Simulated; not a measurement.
NaCr2InH4O10 at 2 levels of theory: results, times and hardware

The system is a crystal of composition NaCr2InH4O10. A run at the r²SCAN level (18 atoms, 4×4×3 k mesh) took 32 s, on 1 thread of an Intel Xeon 6975P-C (Granite Rapids). Every run below took under five minutes.

Starting cell: 18 atoms, space group C2/m, edges of 6.049, 6.049 and 7.497 Å, angles of 111°, 111° and 54.8°, 11.40 Å³ per atom. Relaxation of the atoms, run with an electronic-structure code. Further output: populations and field gradients. Settings: plane waves to 420 eV with PAW; a 4×4×3 k mesh; no spin polarisation. PBE took 76 s on 1 thread of an Intel Xeon 6975P-C (Granite Rapids). Result: gap 2.64 eV.

Cell: 18 atoms, space group C2/m, edges of 6.049, 6.049 and 7.497 Å, angles of 111°, 111° and 54.8°, 11.40 Å³ per atom. Single point with forces, stress, populations, fields on a grid and field gradients, run with an electronic-structure code. Settings: plane waves to 500 eV with PAW; a 4×4×3 k mesh; no spin polarisation. r²SCAN took 32 s on 1 thread of an Intel Xeon 6975P-C (Granite Rapids). Result: gap 2.92 eV, pressure −2.8 GPa, largest force 0.640 eV/Å.

The forces show that the atoms are well away from equilibrium.

The r²SCAN run was launched with:
    dft run input.yaml --threads 1 --pin off --max-ram 3072MiB --backend cpu --events-out ev --progress --plain --runs-dir out

Each time is the wall time of a single run on a shared host, where other jobs can slow it. The times of the program are those of a development build of December 2026. Gaps are read on the k mesh, which can miss the band edges. Results belong to these settings; their convergence is not shown here.
